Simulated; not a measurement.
# How long does RPA@PBE take for Mn2S?

Mn2S has 3 atoms, and is taken here with a charge of +1 and with spin multiplicity 2. A run at the RPA@PBE/def2-TZVP level (127 basis functions) finished in 2.9 s, on 4 threads of an Arm Neoverse V2, building on an earlier run.

Neighbour distances: Mn–Mn 2.62 Å, Mn–S 2.11 to 2.25 Å. Single points, run with an electronic-structure code. Settings: def2-TZVP (127 functions); unrestricted; started from an earlier run. Each one ran with 4 threads of an Arm Neoverse V2.

| Method | Energy (hartree) | Correlation energy (hartree) | Wall time | Notes |
| --- | --- | --- | --- | --- |
| LDA | −2693.93649 | – | 1.0 s | no search from other starts |
| PBE-D4 | −2699.38427 | – | 1.9 s | no search from other starts |
| r²SCAN-D4 | −2699.95848 | – | 4.7 s | no search from other starts |
| LC-ωPBE | −2699.49278 | – | 2.9 s | no search from other starts |
| PBE0-D4 | −2699.45126 | – | 27 s |  |
| ωB97X-V | −2699.63999 | – | 8.5 s | no search from other starts |
| B2PLYP | −2699.47789 | – | 3.6 s | 15 frozen orbitals; no search from other starts |
| RPA@PBE | −2698.30213 | −1.48406 | 2.9 s | 15 frozen orbitals; no search from other starts |

No ratio to PBE-D4 is drawn for the higher levels, because of different settings or a start from an earlier run. ⟨S²⟩ of the unrestricted determinant reaches 5.49, against 0.75 for a pure spin state.

The RPA@PBE run was launched with `dft run in.yaml --threads 4 --pin off --events-out ev --progress --plain --max-ram 3916MiB`.

Each time is the wall time of a single run on a host shared with other jobs, which makes it rough. The times of the program are those of a development build of December 2026. Unless noted, its times include a search for a lower state from other starts. Results belong to these settings; their convergence is not shown here.
